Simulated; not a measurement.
# Timings for Sr8Ti8HO23: PBEsol and r²SCAN

The system is a supercell of composition Sr8Ti8HO23. A run at the r²SCAN level (40 atoms, 1×1×1 shifted k mesh) finished in 39 s, on 7 threads of an Arm Neoverse V2. Every run below took under five minutes.

Starting cell: 40 atoms, edges of 7.783 Å, angles of 90°, 11.79 Å³ per atom. Relaxation of the atoms, run with an electronic-structure code. Further output: populations. Settings: plane waves to 420 eV with PAW; a 1×1×1 shifted k mesh; spin-polarised; symmetry off. PBEsol took 1.7 min on 7 threads of an Arm Neoverse V2. Result: gap 0.12 eV, net moment 1.00 μB.

Cell: 40 atoms, edges of 7.783 Å, angles of 90°, 11.79 Å³ per atom. Its atoms' positions may differ from those above. Single point with forces, populations and analysis of states, computed with an electronic-structure code. Settings: plane waves to 500 eV with PAW; a 1×1×1 shifted k mesh; spin-polarised; symmetry off. r²SCAN took 39 s on 7 threads of an Arm Neoverse V2. Result: gap 0.21 eV, largest force 0.113 eV/Å, net moment 1.00 μB.

The r²SCAN run was launched with `dft run in.yaml --threads 7 --pin off --max-ram 26600MiB --runs-dir r --events-out ev --progress --plain`.

Each time is the wall time of a single run on a host shared with other jobs, which makes it rough. The times of the program are those of a development build of December 2026. With spin, its times can include a search for a lower state. Gaps lie between the cell's highest filled and lowest empty level on the k mesh. The 1×1×1 mesh is coarse, and a denser one would cost more. Results belong to these settings; their convergence is not shown here.
